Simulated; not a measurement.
# What HF and PBE0 cost for CH4NS2

CH4NS2 has 8 atoms, and is taken here with a charge of +1 and with spin multiplicity 1. A geometry optimisation at the PBE0-D4/def2-SVPD level (126 basis functions) took 90 s, on 1 thread of an Arm Neoverse N1. Every run below took under five minutes.

Neighbour distances at the start: C–S 1.55 to 1.59 Å, N–H 1.03 to 1.07 Å. No bond of normal length joins NH4 and CS2, which come within 2.15 Å. Geometry optimisations, run with an electronic-structure code. Settings: def2-SVPD (126 functions).

| Method | Energy (hartree) | Wall time | Hardware |
| --- | --- | --- | --- |
| HF | −889.15554 | 81 s | 1 thread, AMD EPYC (Zen 3) |
| PBE0-D4 | −890.70675 | 90 s | 1 thread, Arm Neoverse N1 |

No cost ratio is given, since the runs differ in hardware.

The PBE0-D4 run was launched with `dft run input.yaml --threads 1 --pin off --max-ram 2560MiB --backend cpu --events-out ev --progress --plain --runs-dir out`.

Times are wall-clock times, each measured once on a shared host, where other jobs can slow it. The program was a development build of December 2026, and later builds may differ in speed. Unless noted, its times include a search for a lower state from other starts. The results hold for the settings shown, and need not be converged.
